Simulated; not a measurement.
# C3H8SSi at 11 levels of theory: results, times and hardware

C3H8SSi (SMILES [SiH3]C1(S)CC1) has 13 atoms, and is taken here as neutral and with spin multiplicity 1. A run at the CCSD(T)/def2-TZVPP level (289 basis functions) needed 4.1 min, on 4 threads of an Arm Neoverse V1. Every run below took under five minutes.

Neighbour distances include: C–S 1.79 Å, Si–C 1.86 Å, C–C 1.49 to 1.51 Å, S–H 1.34 Å. Single points, run with an electronic-structure code. Hardware for each run: 4 threads of an Arm Neoverse V1.

| Method | Basis | Energy (hartree) | Correlation energy (hartree) | HOMO–LUMO gap (eV) | Dipole (D) | Wall time | Notes |
| --- | --- | --- | --- | --- | --- | --- | --- |
| LDA | def2-TZVPP (289 functions) | −803.18465 | – | 4.83 | – | 1.8 s |  |
| SVWN5 | def2-TZVPP (289 functions) | −803.20086 | – | – | – | 1.8 s |  |
| B97M-V | def2-TZVPP (289 functions) | −806.67568 | – | 5.45 | – | 12 s |  |
| r²SCAN-D4 | def2-TZVPP (289 functions) | −806.71921 | – | 5.46 | 1.35 | 7.0 s | also forces |
| HSE06-D4 | def2-TZVPP (289 functions) | −806.42577 | – | 6.27 | – | 4.8 s |  |
| PBE0-D4 | def2-TZVPP (289 functions) | −806.44819 | – | 7.04 | – | 4.4 s |  |
| r²SCAN0-D4 | def2-TZVPP (289 functions) | −806.70358 | – | 7.39 | – | 7.5 s |  |
| B2PLYP | def2-TZVPP (289 functions) | −806.48026 | – | – | – | 8.0 s | 13 frozen orbitals |
| MP2 | def2-QZVPP (551 functions) | −805.64734 | −0.86982 | – | – | 35 s | 13 frozen orbitals |
| RPA@PBE | def2-TZVPP (289 functions) | −806.08919 | −1.39528 | – | – | 7.0 s | 13 frozen orbitals |
| CCSD(T) | def2-TZVPP (289 functions) | −805.66170 | −0.90987 | – | – | 4.1 min | 13 frozen orbitals |

With matching settings and hardware, B2PLYP/def2-TZVPP took about 4.5 times as long as LDA/def2-TZVPP, RPA@PBE/def2-TZVPP about 3.9 times and CCSD(T)/def2-TZVPP about 140 times. No ratio to LDA/def2-TZVPP is drawn for r²SCAN-D4/def2-TZVPP or MP2/def2-QZVPP, since the runs differ in settings.

The CCSD(T)/def2-TZVPP run was launched with `dft run in.yaml --threads 4 --pin off --events-out ev --progress --plain --max-ram 10444MiB`.

Times are wall-clock times, each measured once on a host shared with other jobs, which makes it rough. The times of the program are those of a development build of December 2026. Unless noted, its times include a search for a lower state from other starts. Results belong to these settings; their convergence is not shown here.
